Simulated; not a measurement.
# CH7N4 at 4 levels of theory: results, times and hardware

CH7N4 (SMILES [NH]C(N)(N)N) has 12 atoms, and is taken here as neutral and with spin multiplicity 2. A run at the CCSD(T)/def2-SVP level (105 basis functions) took 29 s, on 2 threads of an Intel Xeon Platinum 8488C (Sapphire Rapids). Every run below took under a minute.

Neighbour distances: C–N 1.44 to 1.46 Å, N–H 1.02 to 1.03 Å. Single points, run with an electronic-structure code. Settings: unrestricted. Each one ran with 2 threads of an Intel Xeon Platinum 8488C (Sapphire Rapids).

| Method | Basis | Energy (hartree) | Correlation energy (hartree) | Dipole (D) | Wall time | Notes |
| --- | --- | --- | --- | --- | --- | --- |
| PBE0 | def2-TZVPD (248 functions) | −261.07764 | – | 1.56 | 9.3 s | also forces |
| MP2 | def2-TZVPP (253 functions) | −260.79060 | −0.98530 | – | 8.1 s | 5 frozen orbitals |
| CCSD(T) | def2-SVP (105 functions) | −260.36146 | −0.86246 | – | 29 s | 5 frozen orbitals |

No ratio to PBE0/def2-TZVPD is drawn for MP2/def2-TZVPP or CCSD(T)/def2-SVP, since the runs differ in settings.

Another geometry was used too. Neighbour distances: C–N 1.40 to 1.49 Å, N–H 1.01 Å. Single point, computed with an electronic-structure code. Settings: def2-SVP (105 functions); unrestricted; no search from other starts. r²SCAN-D4 took 2.2 s on 2 threads of an Intel Xeon Platinum 8488C (Sapphire Rapids). Result: energy −260.92167 hartree.

The CCSD(T)/def2-SVP run was launched with `dft run input.yaml --threads 2 --pin off --max-ram 4350MiB --events-out events.jsonl --progress --plain --runs-dir runs`.

Times are wall-clock times, each measured once on a host shared with other jobs, which makes it rough. The program was a development build of December 2026, and later builds may differ in speed. Unless noted, its times include a search for a lower state from other starts. Results belong to these settings; their convergence is not shown here.
